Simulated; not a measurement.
How long does B3LYP take for C6H10O2?

C6H10O2 (SMILES CC=CC(=O)OCC) has 18 atoms, and is taken here as neutral and with spin multiplicity 3, which need not be its ground state. A run at the B3LYP-D4/def2-TZVP level (308 basis functions) needed 17 s, on 4 threads of an Intel Xeon Platinum 8259CL (Cascade Lake). Every run below took under a minute.

Neighbour distances: C–O 1.21 to 1.44 Å, C–C 1.33 to 1.52 Å, C–H 1.08 to 1.09 Å. Single point with forces, run with an electronic-structure code. Settings: def2-TZVP (308 functions); unrestricted. B3LYP-D4 took 17 s on 4 threads of an Intel Xeon Platinum 8259CL (Cascade Lake). Result: energy −385.14416 hartree, dipole 2.13 D.

Another geometry was used too. Neighbour distances: C–O 1.21 to 1.43 Å, C–C 1.33 to 1.52 Å, C–H 1.08 to 1.10 Å. Single point, computed with an electronic-structure code. Settings: def2-SVP (162 functions); unrestricted; no search from other starts. r²SCAN-D4 took 5.1 s on 4 threads of an Arm Neoverse V1. Result: energy −384.46757 hartree.

The B3LYP-D4/def2-TZVP run was launched with:
    dft run input.yaml --threads 4 --pin off --max-ram 11264MiB --backend cpu --events-out ev --progress --plain --runs-dir out

Times are wall-clock times, each measured once on a host shared with other jobs, which makes it rough. The program was a development build of December 2026, and later builds may differ in speed. Unless noted, its times include a search for a lower state from other starts. The results hold for the settings shown, and need not be converged.
